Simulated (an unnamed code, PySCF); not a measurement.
# The cost of calculations on B2P2H8

B2P2H8 has 12 atoms, and is taken here as neutral and with spin multiplicity 1. A run at the CCSD(T)/def2-TZVPP level (258 basis functions) needed 3.1 min in the unnamed code, on 4 threads of an Intel Xeon at 2.7 GHz, building on an earlier run.

Neighbour distances: B–P 1.99 Å, P–H 1.43 Å, B–H 1.22 Å. Single points, run with the unnamed code. Settings: no search from other starts; started from an earlier run. Each run used 4 threads of an Intel Xeon at 2.7 GHz.

| Method | Basis | Energy (hartree) | Correlation energy (hartree) | HOMO–LUMO gap (eV) | Wall time | Notes |
| --- | --- | --- | --- | --- | --- | --- |
| PBE-D4 | def2-TZVP (184 functions) | −736.84738 | – | 5.11 | 1.4 s |  |
| revPBE-D4 | def2-TZVP (184 functions) | −737.14325 | – | 5.12 | 1.5 s |  |
| r²SCAN-D4 | def2-TZVP (184 functions) | −737.16421 | – | 5.55 | 2.3 s |  |
| HF | def2-TZVP (184 functions) | −735.52149 | – | 13.25 | 1.3 s |  |
| BHLYP-D4 | def2-TZVP (184 functions) | −737.22495 | – | 9.20 | 2.2 s |  |
| CAM-B3LYP-D4 | def2-TZVP (184 functions) | −737.22857 | – | 9.59 | 2.5 s |  |
| LC-ωPBE | def2-TZVP (184 functions) | −737.01455 | – | 11.96 | 1.8 s |  |
| PBE-QIDH | def2-TZVP (184 functions) | −736.72821 | – | – | 3.5 s | 12 frozen orbitals |
| MP2 | def2-TZVP (184 functions) | −736.06403 | −0.54253 | – | 2.2 s | 12 frozen orbitals |
| RPA@PBE | def2-TZVP (184 functions) | −736.47619 | −1.00797 | – | 3.5 s | 12 frozen orbitals |
| CCSD(T) | def2-TZVPP (258 functions) | −736.18463 | −0.66140 | – | 3.1 min | 12 frozen orbitals |

No ratio to PBE-D4/def2-TZVP is drawn for the higher levels, because of different settings or a start from an earlier run.

Another geometry was used too. Neighbour distances: B–P 1.97 Å, P–H 1.42 Å, B–H 1.21 to 1.22 Å. NMR calculations, run with PySCF 2.14.0 (with in-house routines). Settings: pcSseg-2 (270 functions); density fitting. Each one ran with 1 thread of an Arm Neoverse V2.

| Method | Mean H shielding (ppm) | HOMO–LUMO gap (eV) |
| --- | --- | --- |
| PBE | 27.63 | 5.35 |
| PBE0 | 27.85 | 7.35 |

The CCSD(T)/def2-TZVPP run was launched with `dft run in.yaml --threads 4 --pin off --events-out ev --progress --plain --max-ram 3916MiB`.

Each time is the wall time of a single run on a host shared with other jobs, which makes it rough. The unnamed code was a development build of December 2026, and later builds may differ in speed. Results belong to these settings; their convergence is not shown here.
